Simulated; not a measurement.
The cost of calculations on TaO2

TaO2 has 3 atoms, and is taken here with a charge of +1 and with spin multiplicity 1. A run at the CCSD(T)/def2-TZVPP level (118 basis functions) took 2.1 s, on 4 threads of an Arm Neoverse V1, building on an earlier run. Every run below took under ten seconds.

Neighbour distances: Ta–O 1.72 Å. Single points, run with an electronic-structure code. Settings: core potential. Hardware for each run: 4 threads of an Arm Neoverse V1.

Method     Basis                       Energy (hartree)  Correlation energy (hartree)  HOMO–LUMO gap (eV)  Wall time  Notes
PBE-D4     def2-TZVP (102 functions)   −207.15920        –                             1.65                0.55 s     no search from other starts; started from an earlier run
r²SCAN-D4  def2-TZVP (102 functions)   −207.22230        –                             2.37                1.2 s      no search from other starts; started from an earlier run
PBE0-D4    def2-TZVP (102 functions)   −207.08209        –                             4.09                0.60 s
CCSD(T)    def2-TZVPP (118 functions)  −206.77848        −0.88478                      –                   2.1 s      2 frozen orbitals; no search from other starts; started from an earlier run

No ratio to PBE-D4/def2-TZVP is drawn for r²SCAN-D4/def2-TZVP, PBE0-D4/def2-TZVP or CCSD(T)/def2-TZVPP, because of different settings or a start from an earlier run.

The CCSD(T)/def2-TZVPP run was launched with:
    dft run in.yaml --threads 4 --pin off --events-out ev --progress --plain --max-ram 3916MiB

Times are wall-clock times, each measured once on a host shared with other jobs, which makes it rough. The program was a development build of December 2026, and later builds may differ in speed. Unless noted, its times include a search for a lower state from other starts. Results belong to these settings; their convergence is not shown here.
